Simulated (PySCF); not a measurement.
# C3H11GdO4 at 2 levels of theory: results, times and hardware

C3H11GdO4 has 19 atoms, and is taken here with a charge of −1 and with spin multiplicity 1. A run at the B3LYP level (184 basis functions) needed 14 s in PySCF, on 4 threads of an Arm Neoverse V1, building on an earlier run. Every run below took under a minute.

Neighbour distances include: Gd–O 2.26 to 2.79 Å, C–O 1.35 Å, Gd–H 2.77 Å, O–H 0.97 Å. Single points with forces, computed with PySCF 2.14.0. Settings: Gd lcecp-0-SVP with ECP54, O def2-SVP, C def2-SVP, H def2-SVP (184 functions); density fitting; 8 f electrons in the core, outside the multiplicity; started from an earlier run. Hardware for each run: 4 threads of an Arm Neoverse V1.
- B3LYP: 14 s; energy −451.58475 hartree, HOMO–LUMO gap 4.63 eV
- ωB97X: 19 s; energy −451.46452 hartree, HOMO–LUMO gap 8.98 eV

No ratio is drawn from the two times, because of a start from an earlier run.

The B3LYP run was launched with `OMP_NUM_THREADS=4 python run.py`.

Times are wall-clock times, each measured once on a host shared with other jobs, which makes it rough. The results hold for the settings shown, and need not be converged.
